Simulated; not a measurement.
# What r²SCAN and PBE0 cost for Al2Cl4F2

Al2Cl4F2 has 8 atoms, and is taken here as neutral and with spin multiplicity 3, which need not be its ground state. A run at the PBE0/def2-SVPD level (202 basis functions) took 1.7 min, on 2 threads of an AMD EPYC 7R43 (Zen 3).

Neighbour distances: Al–Cl 2.07 to 2.29 Å, Al–Al 2.97 Å, Al–F 1.65 to 1.82 Å. Single point, run with an electronic-structure code. Settings: def2-SVPD (202 functions); unrestricted. PBE0 took 1.7 min on 2 threads of an AMD EPYC 7R43 (Zen 3). Result: energy −2523.71540 hartree.

Another geometry was used too. Neighbour distances: Al–Cl 2.01 to 2.25 Å, Al–Al 3.01 Å, Al–F 1.64 to 1.91 Å. Single point, run with an electronic-structure code. Settings: def2-SVP (136 functions); unrestricted; no search from other starts. r²SCAN-D4 took 13 s on 2 threads of an AMD EPYC 7R43 (Zen 3). Result: energy −2524.44748 hartree.

The PBE0/def2-SVPD run was launched with `dft run input.yaml --threads 2 --pin off --max-ram 6090MiB --events-out events.jsonl --progress --plain --runs-dir runs`.

Each time is the wall time of a single run on a shared host, where other jobs can slow it. The program was a development build of December 2026, and later builds may differ in speed. Unless noted, its times include a search for a lower state from other starts. The results hold for the settings shown, and need not be converged.
